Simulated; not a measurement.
# The cost of calculations on C4H11B7

C4H11B7 has 22 atoms, and is taken here with a charge of +1 and with spin multiplicity 2. A run at the PBE0-D4/def2-TZVP level (407 basis functions) finished in 33 s, on 4 threads of an Intel Xeon at 2.8 GHz. Every run below took under a minute.

Neighbour distances include: C–C 1.51 to 1.53 Å, B–C 1.63 to 1.73 Å, B–B 1.76 to 1.80 Å, C–H 1.10 Å. Single points, run with an electronic-structure code. Settings: def2-TZVP (407 functions); unrestricted; no search from other starts. Each run used 4 threads of an Intel Xeon at 2.8 GHz.

| Method | Energy (hartree) | Wall time | Notes |
| --- | --- | --- | --- |
| PBE-D4 | −332.39759 | 14 s | started from an earlier run |
| PBE0-D4 | −332.46874 | 33 s |  |
| r²SCANh-D4 | −332.66594 | 43 s | started from an earlier run |

No ratio to PBE-D4 is drawn for PBE0-D4 or r²SCANh-D4, because of different settings or a start from an earlier run.

The PBE0-D4 run was launched with `dft run in.yaml --threads 4 --pin off --events-out ev --progress --plain --max-ram 6963MiB`.

Each time is the wall time of a single run on a shared host, where other jobs can slow it. The times of the program are those of a development build of December 2026. Results belong to these settings; their convergence is not shown here.
